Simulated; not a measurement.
# C3H9OTa at 3 levels of theory: results, times and hardware

C3H9OTa (SMILES [CH3][Ta]([CH3])([CH3])=[O]) has 14 atoms, and is taken here as neutral and with spin multiplicity 3, which need not be its ground state. A run at the CCSD(T)/def2-SVP level (133 basis functions) needed 1.8 min, on 2 threads of a virtual AMD Turin (Zen 5).

Neighbour distances: Ta–O 1.72 Å, Ta–C 2.16 to 2.68 Å, C–H 1.09 to 1.11 Å. Single points, computed with an electronic-structure code. Settings: unrestricted; core potential. Each one ran with 2 threads of a virtual AMD Turin (Zen 5).

| Method | Basis | Energy (hartree) | Correlation energy (hartree) | Wall time | Notes |
| --- | --- | --- | --- | --- | --- |
| MP2 | def2-TZVPP (306 functions) | −251.30476 | −1.16657 | 22 s | 4 frozen orbitals |
| CCSD(T) | def2-SVP (133 functions) | −250.85722 | −0.97519 | 1.8 min | 4 frozen orbitals |

No cost ratio is given, since the runs differ in settings.

Another geometry was used too. Neighbour distances: Ta–O 1.71 Å, Ta–C 2.16 Å, C–H 1.10 to 1.11 Å. Single point, computed with an electronic-structure code. Settings: def2-SVPD (190 functions); unrestricted; core potential. PBE0 took 1.9 min on 2 threads of a virtual AMD Turin (Zen 5). Result: energy −251.48423 hartree.

The CCSD(T)/def2-SVP run was launched with `dft run input.yaml --threads 2 --pin off --max-ram 6090MiB --events-out events.jsonl --progress --plain --runs-dir runs`.

Each time is the wall time of a single run on a shared host, where other jobs can slow it. The program was a development build of December 2026, and later builds may differ in speed. Unless noted, its times include a search for a lower state from other starts. The results hold for the settings shown, and need not be converged.
